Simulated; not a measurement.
# How long does B2PLYP take for C6H16Si4?

C6H16Si4 has 26 atoms, and is taken here with a charge of +1 and with spin multiplicity 2. A run at the B2PLYP/def2-TZVP level (430 basis functions) finished in 26 s, on one NVIDIA H100 GPU and 2 threads of an AMD EPYC 7R13 (Zen 3), building on an earlier run. Every run below took under a minute.

Neighbour distances: Si–C 1.90 Å, Si–H 1.51 Å, C–H 1.11 Å. Single points, run with an electronic-structure code. Settings: def2-TZVP (430 functions); unrestricted; no search from other starts; density fitting. Each one ran with one NVIDIA H100 GPU and 2 threads of an AMD EPYC 7R13 (Zen 3).

| Method | Energy (hartree) | Wall time | Notes |
| --- | --- | --- | --- |
| PBE-D4 | −1395.27197 | 19 s | started from an earlier run |
| PBE0-D4 | −1395.41384 | 20 s |  |
| B2PLYP | −1395.41327 | 26 s | 26 frozen orbitals; started from an earlier run |

No ratio to PBE-D4 is drawn for PBE0-D4 or B2PLYP, because of different settings or a start from an earlier run. A busy host probably lengthened the runs of PBE-D4, PBE0-D4 and B2PLYP.

The B2PLYP run was launched with `dft run in.yaml --threads 2 --pin off --events-out ev --progress --plain --max-ram 32768MiB --backend cuda --devices 0, --max-vram 18GiB`.

Times are wall-clock times, each measured once on a shared host, where other jobs can slow it. Other jobs may have used the GPU too. The program was a development build of December 2026, and later builds may differ in speed. The results hold for the settings shown, and need not be converged.
